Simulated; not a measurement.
# SrGe3Se4: results and run times by method

The system is a crystal of composition SrGe3Se4. A run at the r²SCAN level (8 atoms, 4×4×4 k mesh) took 8.9 s, on 2 threads of an Arm Neoverse V2.

Cell: 8 atoms, space group Pm-3m, edges of 5.831 Å, angles of 90°, 24.79 Å³ per atom. Single points with forces and stress, run with an electronic-structure code. Settings: a 4×4×4 k mesh; no spin polarisation. Each one ran with 2 threads of an Arm Neoverse V2.

| Method | Basis | Gap (eV) | Pressure (GPa) | Wall time | Notes |
| --- | --- | --- | --- | --- | --- |
| PBE | PAW, 420 eV | 0.27 | 0.9 | 4.7 s | also bands on a path |
| r²SCAN | PAW, 500 eV | 0.41 | 0.0 | 8.9 s |  |

No ratio is drawn from the two times, since the runs differ in settings.

The r²SCAN run was launched with `dft run input.yaml --threads 2 --pin off --max-ram 3686MiB --backend cpu --events-out ev --progress --plain --runs-dir out`.

Each time is the wall time of a single run on a host shared with other jobs, which makes it rough. The times of the program are those of a development build of December 2026. Gaps are read on the k mesh, which can miss the band edges. Results belong to these settings; their convergence is not shown here.
